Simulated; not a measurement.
# What r²SCAN and CCSD(T) cost for C5H10ClF

C5H10ClF (SMILES CC(F)CCCCl) has 17 atoms, and is taken here as neutral and with spin multiplicity 1. A run at the CCSD(T)/def2-SVP level (152 basis functions) took 37 s, on 4 threads of an Arm Neoverse V2. Every run below took under a minute.

Neighbour distances: C–Cl 1.82 Å, C–F 1.40 Å, C–C 1.52 to 1.53 Å, C–H 1.10 to 1.11 Å. Single points, computed with an electronic-structure code. Hardware for each run: 4 threads of an Arm Neoverse V2.

| Method | Basis | Energy (hartree) | Correlation energy (hartree) | Wall time | Notes |
| --- | --- | --- | --- | --- | --- |
| MP2 | def2-TZVPP (368 functions) | −755.54565 | −1.30641 | 9.3 s | 11 frozen orbitals |
| CCSD(T) | def2-SVP (152 functions) | −754.88066 | −1.13790 | 37 s | 11 frozen orbitals |

No ratio is drawn from the two times, since the runs differ in settings.

Another geometry was used too. Neighbour distances: C–Cl 1.79 Å, C–F 1.39 Å, C–C 1.52 to 1.53 Å, C–H 1.09 to 1.10 Å. Single point, run with an electronic-structure code. Settings: def2-SVP (152 functions); no search from other starts. r²SCAN-D4 took 1.8 s on 4 threads of an Arm Neoverse V2. Result: energy −756.04345 hartree.

The CCSD(T)/def2-SVP run was launched with `dft run input.yaml --threads 4 --pin off --max-ram 7830MiB --events-out events.jsonl --progress --plain --runs-dir runs`.

Times are wall-clock times, each measured once on a shared host, where other jobs can slow it. The program was a development build of December 2026, and later builds may differ in speed. Unless noted, its times include a search for a lower state from other starts. Results belong to these settings; their convergence is not shown here.
